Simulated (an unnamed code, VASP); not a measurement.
The cost of calculations on AlBN2

The system is a crystal of composition AlBN2. A run at the G₀W₀@PBE level (4 atoms, 6×6×4 k mesh) needed 3.7 min in the unnamed code, on 2 threads of an Arm Neoverse V2.

Cell: 4 atoms, space group P3m1, edges of 2.857, 2.857 and 4.648 Å, angles of 90°, 90° and 120°, 8.21 Å³ per atom. Single points, run with the unnamed code. Settings: no spin polarisation.

Method      Basis                                k mesh   Gap (eV)  Pressure (GPa)  Largest force (eV/Å)  Correlation energy (eV/atom)  Wall time  Hardware                                            Notes
PBE         PAW, 420 eV                          12×12×6  4.30      4.7             0.209                 –                             3.0 s      2 threads, Arm Neoverse V1                          also forces, stress and bands on a path
r²SCAN      PAW, 500 eV                          9×9×4    4.89      0.0             0.000                 –                             2.7 s      2 threads, Arm Neoverse V1                          also forces and stress
HSE06       PAW, 420 eV                          6×6×4    5.56      −2.2            0.175                 –                             13 s       4 threads, Arm Neoverse V1                          also forces, stress, bands on a path and fields on a grid
RPA@PBE     norm-conserving potentials, 1240 eV  6×6×4    –         –               –                     −6.954                        21 min     1 × NVIDIA H100 + 2 threads, AMD EPYC 7R13 (Zen 3)  response to 410 eV, extrapolated; also fields on a grid
G₀W₀@HSE06  PAW, 420 eV                          6×6×4    6.15      –               –                     –                             89 s       2 threads, Arm Neoverse V2                          123 empty bands; screening to 140 eV; contour deformation
G₀W₀@LDA    PAW, 420 eV                          6×6×4    5.63      –               –                     –                             56 s       2 threads, Arm Neoverse V2                          123 empty bands; screening to 140 eV; contour deformation
G₀W₀@PBE    PAW, 420 eV                          6×6×4    5.75      –               –                     –                             3.7 min    2 threads, Arm Neoverse V2                          226 empty bands; screening to 210 eV; contour deformation

No ratio to PBE is drawn for the higher levels, since the runs differ in hardware or settings. The 6.15 eV of G₀W₀@HSE06 is a quasiparticle gap; its starting point has 5.56 eV.

The cell is the same as above. Single points with forces and stress, computed with VASP 6.6.1. Settings: plane waves to 520 eV with PAW (Al, B, N); a 6×6×4 k mesh; no spin polarisation.

Method  Gap (eV)  Pressure (GPa)  Largest force (eV/Å)  Notes
PBE     4.29      4.6             0.198
r²SCAN  4.87      0.1             0.051
HSE06   5.56      −2.1            0.161                 also fields on a grid

The gap is 1.27 eV wider with HSE06 than with PBE.

Starting cell: 4 atoms, space group P3m1, edges of 2.870, 2.870 and 4.684 Å, angles of 90°, 90° and 120°, 8.35 Å³ per atom. Relaxation of cell and atoms, computed with VASP 6.6.1. Settings: plane waves to 660 eV with PAW (Al, B, N); a 12×12×6 k mesh; no spin polarisation. r²SCAN result: relaxed volume 8.22 Å³/atom, gap 4.88 eV.

The G₀W₀@PBE run was launched with:
    dft run input.yaml --threads 2 --pin off --max-ram 3686MiB --backend cpu --events-out ev --progress --plain --runs-dir out

Each time is the wall time of a single run on a shared host, where other jobs can slow it. Other jobs may have used the GPU too. The times of the unnamed code are those of a development build of December 2026. Gaps are read on the k mesh, which can miss the band edges. The results hold for the settings shown, and need not be converged.
